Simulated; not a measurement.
# C2H9AlO2 at 3 levels of theory: results, times and hardware

C2H9AlO2 (SMILES C[CH2][AlH-]([OH])[OH2+]) has 14 atoms, and is taken here as neutral and with spin multiplicity 1. A run at the CCSD(T)/def2-SVP level (119 basis functions) finished in 15 s, on 2 threads of an Intel Xeon Platinum 8259CL (Cascade Lake). Every run below took under a minute.

Neighbour distances include: Al–O 1.77 to 2.02 Å, Al–C 1.97 Å, C–C 1.53 Å, Al–H 1.60 Å. Single points, run with an electronic-structure code. Each one ran with 2 threads of an Intel Xeon Platinum 8259CL (Cascade Lake).

| Method | Basis | Energy (hartree) | Correlation energy (hartree) | Wall time | Notes |
| --- | --- | --- | --- | --- | --- |
| MP2 | def2-TZVPP (292 functions) | −473.75365 | −0.95066 | 9.6 s | 9 frozen orbitals |
| CCSD(T) | def2-SVP (119 functions) | −473.26828 | −0.82723 | 15 s | 9 frozen orbitals |

No cost ratio is given, since the runs differ in settings.

Another geometry was used too. Neighbour distances include: Al–O 1.65 to 1.95 Å, Al–C 2.03 Å, C–C 1.54 Å, Al–H 1.55 Å. Single point, computed with an electronic-structure code. Settings: def2-SVP (119 functions); no search from other starts. r²SCAN-D4 took 2.2 s on 2 threads of an Intel Xeon Platinum 8259CL (Cascade Lake). Result: energy −474.15818 hartree, HOMO–LUMO gap 5.26 eV.

The CCSD(T)/def2-SVP run was launched with `dft run input.yaml --threads 2 --pin off --max-ram 5220MiB --events-out events.jsonl --progress --plain --runs-dir runs`.

Each time is the wall time of a single run on a shared host, where other jobs can slow it. The program was a development build of December 2026, and later builds may differ in speed. Unless noted, its times include a search for a lower state from other starts. Results belong to these settings; their convergence is not shown here.
